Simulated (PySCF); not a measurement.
How long does PBE0 take for C6H9NOSi2?

C6H9NOSi2 (SMILES COC1=C[SiH]([SiH3])C(C#N)=C1) has 19 atoms, and is taken here as neutral and with spin multiplicity 1. An NMR calculation at the PBE0/pcSseg-1 level (229 basis functions) took 48 s in PySCF, on 1 thread of an Arm Neoverse V2. Every run below took under five minutes.

Neighbour distances include: Si–Si 2.32 Å, Si–C 1.87 to 1.91 Å, C–O 1.35 to 1.41 Å, C–N 1.15 Å. NMR calculations, run with PySCF 2.14.0 (with in-house routines). Settings: pcSseg-1 (229 functions); density fitting. Hardware for each run: 1 thread of an Arm Neoverse V2.

Method  Mean C shielding (ppm)  Mean H shielding (ppm)  HOMO–LUMO gap (eV)  Wall time  Notes
PBE0    62.8                    27.26                   4.58                48 s       continuum solvent, cyclohexane
ωB97X   63.9                    27.30                   8.75                59 s       continuum solvent, dimethylsulfoxide

No ratio is drawn from the two times, since the runs differ in settings.

Times are wall-clock times, each measured once on a shared host, where other jobs can slow it. The results hold for the settings shown, and need not be converged.
